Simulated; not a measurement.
# The cost of calculations on Mg3BeTe4

The system is a crystal of composition Mg3BeTe4. A run at the r²SCAN level (8 atoms, 4×4×4 k mesh) took 12 s, on 1 thread of an Intel Xeon 6975P-C (Granite Rapids). Every run below took under a minute.

Cell: 8 atoms, space group P-43m, edges of 6.296 Å, angles of 90°, 31.19 Å³ per atom. Single points with forces and stress, run with an electronic-structure code. Settings: no spin polarisation. Each run used 1 thread of an Intel Xeon 6975P-C (Granite Rapids).
- PBE (plane waves to 420 eV with PAW; 2×2×2 mesh): 1.9 s; gap 2.34 eV, pressure 0.2 GPa, largest force 0.008 eV/Å
- r²SCAN (plane waves to 500 eV with PAW; 4×4×4 mesh): 12 s; gap 2.92 eV, pressure −0.6 GPa, largest force 0.102 eV/Å

No ratio is drawn from the two times, since the runs differ in settings.

The r²SCAN run was launched with `dft run input.yaml --threads 1 --pin off --max-ram 2560MiB --backend cpu --events-out ev --progress --plain --runs-dir out`.

Times are wall-clock times, each measured once on a shared host, where other jobs can slow it. The times of the program are those of a development build of December 2026. Gaps are read on the k mesh, which can miss the band edges. Results belong to these settings; their convergence is not shown here.
